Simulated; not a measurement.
# Timings for CH5S: PBE, CCSD(T) and more

CH5S has 7 atoms, and is taken here with a charge of +1 and with spin multiplicity 1. A run at the CCSD(T)/def2-TZVPP level (143 basis functions) needed 13 s, on 2 threads of an Arm Neoverse N1. Every run below took under a minute.

Neighbour distances: C–S 1.61 Å, S–H 1.36 to 1.41 Å, C–H 1.08 Å. Single points, computed with an electronic-structure code. Settings: def2-TZVPP (143 functions). Hardware for each run: 2 threads of an Arm Neoverse N1.
- PBE-D4: 2.4 s; energy −438.67097 hartree
- r²SCAN-D4: 3.4 s; energy −438.84411 hartree
- B3LYP-D4: 2.0 s; energy −438.92290 hartree
- PBE0-D4: 2.0 s; energy −438.70751 hartree, HOMO–LUMO gap 6.16 eV
- ωB97M-V: 7.0 s; energy −438.83018 hartree
- CCSD(T) (6 frozen orbitals): 13 s; energy −438.32676 hartree, correlation energy −0.42159 hartree

With matching settings and hardware, r²SCAN-D4 took about 1.4 times as long as PBE-D4, ωB97M-V about 3.0 times and CCSD(T) about 5.3 times.

The CCSD(T) run was launched with `dft run in.yaml --threads 2 --pin off --events-out ev --progress --plain --max-ram 4352MiB`.

Each time is the wall time of a single run on a shared host, where other jobs can slow it. The times of the program are those of a development build of December 2026. Unless noted, its times include a search for a lower state from other starts. Results belong to these settings; their convergence is not shown here.
